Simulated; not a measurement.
# What r²SCAN and PBE0 cost for C3H4ClFNa

C3H4ClFNa has 10 atoms, and is taken here with a charge of +1 and with spin multiplicity 3, which need not be its ground state. A run at the PBE0/def2-SVPD level (160 basis functions) needed 11 s, on 2 threads of an Arm Neoverse V1. Every run below took under a minute.

Neighbour distances include: Na–Cl 2.77 Å, C–Cl 1.77 Å, Na–F 2.22 Å, C–F 1.40 Å. Single point, computed with an electronic-structure code. Settings: def2-SVPD (160 functions); unrestricted. PBE0 took 11 s on 2 threads of an Arm Neoverse V1. Result: energy −837.88315 hartree.

Another geometry was used too. Neighbour distances include: Na–Cl 2.59 Å, C–Cl 1.71 Å, Na–F 2.02 Å, C–F 1.39 Å. Single point, run with an electronic-structure code. Settings: def2-SVP (109 functions); unrestricted; no search from other starts. r²SCAN-D4 took 6.0 s on 2 threads of an Arm Neoverse V1. Result: energy −838.17848 hartree.

The PBE0/def2-SVPD run was launched with `dft run input.yaml --threads 2 --pin off --max-ram 4350MiB --events-out events.jsonl --progress --plain --runs-dir runs`.

Times are wall-clock times, each measured once on a shared host, where other jobs can slow it. The times of the program are those of a development build of December 2026. Unless noted, its times include a search for a lower state from other starts. Results belong to these settings; their convergence is not shown here.
